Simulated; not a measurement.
CH3NS2: results and run times by method

CH3NS2 (SMILES N=C(S)S) has 7 atoms, and is taken here as neutral and with spin multiplicity 1. A run at the CCSD(T)/def2-TZVPP level (188 basis functions) needed 56 s, on 2 threads of an Arm Neoverse V1.

Neighbour distances: C–S 1.76 to 1.78 Å, C–N 1.26 Å, S–H 1.34 Å, N–H 1.02 Å. Single points, computed with an electronic-structure code. Hardware for each run: 2 threads of an Arm Neoverse V1.

Method     Basis                       Energy (hartree)  Correlation energy (hartree)  HOMO–LUMO gap (eV)  Dipole (D)  Wall time  Notes
LDA        def2-TZVPP (188 functions)  −887.54937        –                             4.44                –           1.4 s
BLYP-D4    def2-TZVPP (188 functions)  −891.07480        –                             4.45                –           2.3 s
B97M-V     def2-TZVPP (188 functions)  −890.88014        –                             5.01                –           11 s
r²SCAN-D4  def2-TZVPP (188 functions)  −890.98640        –                             4.95                2.46        6.0 s      also forces
HSE06-D4   def2-TZVPP (188 functions)  −890.68884        –                             5.87                –           3.5 s
PBE0-D4    def2-TZVPP (188 functions)  −890.70863        –                             6.65                –           3.3 s
ωB97X-V    def2-TZVPP (188 functions)  −890.93732        –                             11.17               –           8.0 s
PBE-QIDH   def2-TZVPP (188 functions)  −890.51357        –                             –                   –           6.0 s      12 frozen orbitals
MP2        def2-QZVPP (344 functions)  −889.96070        −0.77202                      –                   –           17 s       12 frozen orbitals
RPA@PBE    def2-TZVPP (188 functions)  −890.28070        −1.17209                      –                   –           5.5 s      12 frozen orbitals
CCSD(T)    def2-TZVPP (188 functions)  −889.95330        −0.79156                      –                   –           56 s       12 frozen orbitals

With matching settings and hardware, PBE-QIDH/def2-TZVPP took about 4.5 times as long as LDA/def2-TZVPP, RPA@PBE/def2-TZVPP about 4.1 times and CCSD(T)/def2-TZVPP about 41 times. No ratio to LDA/def2-TZVPP is drawn for r²SCAN-D4/def2-TZVPP or MP2/def2-QZVPP, since the runs differ in settings.

The CCSD(T)/def2-TZVPP run was launched with:
    dft run in.yaml --threads 2 --pin off --events-out ev --progress --plain --max-ram 4352MiB

Each time is the wall time of a single run on a host shared with other jobs, which makes it rough. The program was a development build of December 2026, and later builds may differ in speed. Unless noted, its times include a search for a lower state from other starts. Results belong to these settings; their convergence is not shown here.
